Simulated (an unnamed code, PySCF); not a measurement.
# Timings for VHO2Cl2: BLYP, CCSD(T) and more

VHO2Cl2 (SMILES [O]=[V]([OH])([Cl])[Cl]) has 6 atoms, and is taken here as neutral and with spin multiplicity 1. A run at the CCSD(T)/def2-TZVPP level (224 basis functions) took 3.7 min in the unnamed code, on 4 threads of an Arm Neoverse V1.

Neighbour distances: V–Cl 2.14 Å, V–O 1.54 to 1.74 Å, O–H 0.96 Å. Single points, run with the unnamed code. Each one ran with 4 threads of an Arm Neoverse V1.

| Method | Basis | Energy (hartree) | Correlation energy (hartree) | HOMO–LUMO gap (eV) | Dipole (D) | Wall time | Notes |
| --- | --- | --- | --- | --- | --- | --- | --- |
| BLYP-D4 | def2-TZVPP (224 functions) | −2015.82619 | – | 3.33 | – | 3.4 s |  |
| revPBE-D4 | def2-TZVPP (224 functions) | −2015.49290 | – | 3.41 | – | 3.2 s |  |
| B97M-V | def2-TZVPP (224 functions) | −2015.25081 | – | 3.77 | – | 11 s |  |
| r²SCAN-D4 | def2-TZVPP (224 functions) | −2015.62798 | – | 3.71 | 2.22 | 7.0 s | also forces |
| HSE06-D4 | def2-TZVPP (224 functions) | −2015.04713 | – | 4.79 | – | 4.8 s |  |
| PBE0-D4 | def2-TZVPP (224 functions) | −2015.07657 | – | 5.57 | – | 4.5 s |  |
| r²SCAN0-D4 | def2-TZVPP (224 functions) | −2015.51206 | – | 5.80 | – | 8.5 s |  |
| B2PLYP | def2-TZVPP (224 functions) | −2015.26937 | – | – | – | 9.5 s | 17 frozen orbitals |
| MP2 | def2-QZVPP (377 functions) | −2014.02625 | −1.64350 | – | – | 27 s | 17 frozen orbitals |
| RPA@PBE | def2-TZVPP (224 functions) | −2014.40844 | −2.19427 | – | – | 6.5 s | 17 frozen orbitals |
| CCSD(T) | def2-TZVPP (224 functions) | −2013.88163 | −1.54867 | – | – | 3.7 min | 17 frozen orbitals |

With matching settings and hardware, B2PLYP/def2-TZVPP took about 2.8 times as long as BLYP-D4/def2-TZVPP, RPA@PBE/def2-TZVPP about 1.9 times and CCSD(T)/def2-TZVPP about 66 times. No ratio to BLYP-D4/def2-TZVPP is drawn for r²SCAN-D4/def2-TZVPP or MP2/def2-QZVPP, since the runs differ in settings.

Neighbour distances: V–Cl 2.14 Å, V–O 1.54 to 1.74 Å, O–H 0.96 Å. Single points with forces, run with PySCF 2.14.0. Each one ran with 1 thread of an Intel Xeon at 2.5 GHz (Skylake/Cascade Lake).

| Method | Basis | Energy (hartree) | HOMO–LUMO gap (eV) | Dipole (D) |
| --- | --- | --- | --- | --- |
| BP86 | pcseg-1 (100 functions) | −2015.75197 | 3.27 | 2.28 |
| TPSS | def2-SVP (100 functions) | −2015.25623 | 3.42 | 2.43 |
| HF | def2-SVP (100 functions) | −2011.67232 | 12.34 | 2.27 |
| PBE0 | def2-SVP (100 functions) | −2014.43567 | 5.40 | 2.36 |

The CCSD(T)/def2-TZVPP run was launched with `dft run in.yaml --threads 4 --pin off --events-out ev --progress --plain --max-ram 10444MiB`.

Each time is the wall time of a single run on a host shared with other jobs, which makes it rough. The times of the unnamed code are those of a development build of December 2026. Unless noted, its times include a search for a lower state from other starts. Results belong to these settings; their convergence is not shown here.
